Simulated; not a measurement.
# What r²SCAN and PBE0 cost for C3H5Ge

C3H5Ge (SMILES C=C[CH]=[GeH-]) has 9 atoms, and is taken here with a charge of −1 and with spin multiplicity 3, which need not be its ground state. A run at the PBE0/def2-TZVPD level (210 basis functions) finished in 24 s, on 2 threads of an Intel Xeon at 2.5 GHz (Skylake/Cascade Lake). Every run below took under a minute.

Neighbour distances: Ge–C 1.87 Å, C–C 1.36 to 1.43 Å, Ge–H 1.62 Å, C–H 1.09 to 1.10 Å. Single point, run with an electronic-structure code. Settings: def2-TZVPD (210 functions); unrestricted. PBE0 took 24 s on 2 threads of an Intel Xeon at 2.5 GHz (Skylake/Cascade Lake). Result: energy −2193.86668 hartree.

Another geometry was used too. Neighbour distances: Ge–C 1.87 Å, C–C 1.35 to 1.40 Å, Ge–H 1.75 Å, C–H 1.08 to 1.10 Å. Single point, run with an electronic-structure code. Settings: def2-SVPD (138 functions); unrestricted; no search from other starts. r²SCAN-D4 took 9.0 s on 2 threads of an Intel Xeon at 2.5 GHz (Skylake/Cascade Lake). Result: energy −2193.81424 hartree.

The PBE0/def2-TZVPD run was launched with `dft run input.yaml --threads 2 --pin off --max-ram 4350MiB --events-out events.jsonl --progress --plain --runs-dir runs`.

Times are wall-clock times, each measured once on a shared host, where other jobs can slow it. The times of the program are those of a development build of December 2026. Unless noted, its times include a search for a lower state from other starts. Results belong to these settings; their convergence is not shown here.
